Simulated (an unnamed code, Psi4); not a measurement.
# The cost of calculations on C2HCl3

C2HCl3 has 6 atoms, and is taken here with a charge of +1 and with spin multiplicity 2.

Neighbour distances: C–Cl 1.70 to 1.71 Å, C–C 1.33 Å, C–H 1.08 Å. Single points, run with Psi4 1.11. Settings: 6-31G* (84 functions); unrestricted.

| Method | Energy (hartree) | Correlation energy (hartree) | Wall time | Hardware | Notes |
| --- | --- | --- | --- | --- | --- |
| PBE | −1456.32251 | – | 16 s | 1 thread, AMD EPYC 9R45 (Zen 5) | also forces |
| SVWN5 | −1451.82586 | – | 13 s | 1 thread, AMD EPYC 9R45 (Zen 5) | also forces |
| M06-L | −1456.95060 | – | 31 s | 1 thread, AMD EPYC 9R45 (Zen 5) | also forces |
| r²SCAN | −1456.84341 | – | 35 s | 1 thread, AMD EPYC 9R45 (Zen 5) | also forces |
| HF | −1454.38449 | – | 3.3 s | 1 thread, Intel Xeon Platinum 8581C (Emerald Rapids) |  |
| CAM-B3LYP | −1456.95718 | – | 22 s | 1 thread, AMD EPYC 9R45 (Zen 5) | also forces |
| PBE0 | −1456.42944 | – | 15 s | 1 thread, AMD EPYC 9R45 (Zen 5) | also forces |
| ωB97M-V | −1456.87859 | – | 68 s | 1 thread, AMD EPYC 9R45 (Zen 5) |  |
| DSD-PBEP86 | −1455.76731 | – | 12 s | 1 thread, Intel Xeon 6975P-C (Granite Rapids) | 17 frozen orbitals; density fitting for correlation |
| MP2 | −1455.00705 | −0.62255 | 6.3 s | 1 thread, Intel Xeon Platinum 8581C (Emerald Rapids) | 17 frozen orbitals |
| MP3 | −1455.04571 | −0.66122 | 7.5 s | 1 thread, Intel Xeon 6975P-C (Granite Rapids) | 17 frozen orbitals |
| CCSD(T) | −1455.08133 | −0.69683 | 76 s | 1 thread, Intel Xeon Platinum 8581C (Emerald Rapids) | 17 frozen orbitals |

With matching settings and hardware, M06-L took about 2.5 times as long as SVWN5, and PBE0 about 1.2 times. No ratio to SVWN5 is drawn for some of the others, since the runs differ in hardware or settings. MP2 gives 89 % of the correlation energy of CCSD(T).

Another geometry was used too. Neighbour distances: C–Cl 1.64 to 1.66 Å, C–C 1.41 Å, C–H 1.09 Å. Single points, computed with the unnamed code. Settings: unrestricted. Hardware for each run: 4 threads of an Arm Neoverse V2.

| Method | Basis | Energy (hartree) | Correlation energy (hartree) | Notes |
| --- | --- | --- | --- | --- |
| PBE-D4 | def2-TZVPP | −1456.47874 | – |  |
| r²SCAN-D4 | def2-TZVPP | −1456.98932 | – |  |
| B3LYP-D4 | def2-TZVPP | −1457.16934 | – |  |
| B2PLYP | def2-TZVPP | −1456.65914 | – | 17 frozen orbitals |
| MP2 | def2-QZVPP (337 functions) | −1455.49542 | −0.92655 | 17 frozen orbitals |
| CCSD(T) | def2-TZVPP | −1455.47531 | −0.94809 | 17 frozen orbitals |

No ratio to PBE-D4/def2-TZVPP is drawn for the higher levels, because of different settings or searches for a lower state.

The MP2/def2-QZVPP run was launched with `dft run input.yaml --threads 4 --pin off --max-ram 10240MiB --backend cpu --events-out ev --progress --plain --runs-dir out`.

Each time is the wall time of a single run on a shared host, where other jobs can slow it. Results belong to these settings; their convergence is not shown here.
